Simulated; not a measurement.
# InAlHF2: results and run times by method

InAlHF2 has 5 atoms, and is taken here as neutral and with spin multiplicity 2. A run at the CCSD(T)/def2-SVP level (77 basis functions) needed 39 s, on 1 thread of an Arm Neoverse N1. Every run below took under a minute.

Neighbour distances: In–Al 2.96 Å, Al–F 1.67 to 1.73 Å, Al–H 1.58 Å. Single points, computed with an electronic-structure code. Settings: unrestricted; core potential. Each run used 1 thread of an Arm Neoverse N1.

| Method | Basis | Energy (hartree) | Correlation energy (hartree) | Dipole (D) | Wall time | Notes |
| --- | --- | --- | --- | --- | --- | --- |
| PBE0 | def2-TZVPD (188 functions) | −632.79952 | – | 4.07 | 35 s | also forces |
| MP2 | def2-TZVPP (168 functions) | −631.69408 | −0.84083 | – | 24 s | 11 frozen orbitals |
| CCSD(T) | def2-SVP (77 functions) | −631.03214 | −0.52761 | – | 39 s | 11 frozen orbitals |

No ratio to PBE0/def2-TZVPD is drawn for MP2/def2-TZVPP or CCSD(T)/def2-SVP, since the runs differ in settings.

Another geometry was used too. Neighbour distances: In–Al 2.81 Å, Al–F 1.66 to 1.76 Å, Al–H 1.62 Å. Single point, computed with an electronic-structure code. Settings: def2-SVP (77 functions); unrestricted; no search from other starts; core potential. r²SCAN-D4 took 7.8 s on 1 thread of an Arm Neoverse N1. Result: energy −632.70961 hartree.

The CCSD(T)/def2-SVP run was launched with `dft run input.yaml --threads 1 --pin off --max-ram 2610MiB --events-out events.jsonl --progress --plain --runs-dir runs`.

Each time is the wall time of a single run on a host shared with other jobs, which makes it rough. The times of the program are those of a development build of December 2026. Unless noted, its times include a search for a lower state from other starts. Results belong to these settings; their convergence is not shown here.
